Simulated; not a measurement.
# The cost of calculations on B12N12H32

B12N12H32 has 56 atoms, and is taken here as neutral and with spin multiplicity 1. A run at the PBE0-D4/def2-TZVP level (936 basis functions) took 11 s, on one NVIDIA H100 GPU and 2 threads of an AMD EPYC 7R13 (Zen 3), building on an earlier run. Every run below took under a minute.

Neighbour distances: B–N 1.55 to 1.61 Å, N–H 1.02 to 1.04 Å, B–H 1.23 to 1.25 Å. Single points, computed with an electronic-structure code. Settings: def2-TZVP (936 functions); no search from other starts; density fitting; started from an earlier run. Hardware for each run: one NVIDIA H100 GPU and 2 threads of an AMD EPYC 7R13 (Zen 3).
- PBE-D4: 7.5 s; energy −974.44131 hartree, HOMO–LUMO gap 4.66 eV
- r²SCAN-D4: 10 s; energy −975.16249 hartree, HOMO–LUMO gap 5.51 eV
- PBE0-D4 (also forces): 11 s; energy −974.59305 hartree, HOMO–LUMO gap 6.80 eV, dipole 0.57 D

No ratio to PBE-D4 is drawn for r²SCAN-D4 or PBE0-D4, because of different settings or a start from an earlier run.

The PBE0-D4 run was launched with `dft run in.yaml --threads 2 --pin off --events-out ev --progress --plain --max-ram 22528MiB --backend cuda --devices 0, --max-vram 18GiB`.

Each time is the wall time of a single run on a shared host, where other jobs can slow it. Other jobs may have used the GPU too. The times of the program are those of a development build of December 2026. The results hold for the settings shown, and need not be converged.
